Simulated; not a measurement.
# What r²SCAN and CCSD(T) cost for C6H7NO

C6H7NO (SMILES C=Cc1c[nH]cc1O) has 15 atoms, and is taken here as neutral and with spin multiplicity 1. A run at the CCSD(T)/def2-SVP level (147 basis functions) needed 1.9 min, on 2 threads of an Intel Xeon at 2.5 GHz (Skylake/Cascade Lake). Every run below took under five minutes.

Neighbour distances include: C–O 1.36 Å, C–N 1.36 to 1.38 Å, C–C 1.35 to 1.45 Å, O–H 0.97 Å. Single points, run with an electronic-structure code. Each one ran with 2 threads of an Intel Xeon at 2.5 GHz (Skylake/Cascade Lake).

| Method | Basis | Energy (hartree) | Correlation energy (hartree) | Wall time | Notes |
| --- | --- | --- | --- | --- | --- |
| MP2 | def2-TZVPP (346 functions) | −362.08426 | −1.39991 | 46 s | 8 frozen orbitals |
| CCSD(T) | def2-SVP (147 functions) | −361.51154 | −1.23299 | 1.9 min | 8 frozen orbitals |

No cost ratio is given, since the runs differ in settings.

Another geometry was used too. Neighbour distances include: C–O 1.36 Å, C–N 1.35 to 1.37 Å, C–C 1.33 to 1.44 Å, O–H 0.96 Å. Single point, run with an electronic-structure code. Settings: def2-SVP (147 functions); no search from other starts. r²SCAN-D4 took 5.4 s on 2 threads of an Intel Xeon at 2.5 GHz (Skylake/Cascade Lake). Result: energy −362.31755 hartree, HOMO–LUMO gap 4.19 eV.

The CCSD(T)/def2-SVP run was launched with `dft run input.yaml --threads 2 --pin off --max-ram 5220MiB --events-out events.jsonl --progress --plain --runs-dir runs`.

Times are wall-clock times, each measured once on a host shared with other jobs, which makes it rough. The program was a development build of December 2026, and later builds may differ in speed. Unless noted, its times include a search for a lower state from other starts. The results hold for the settings shown, and need not be converged.
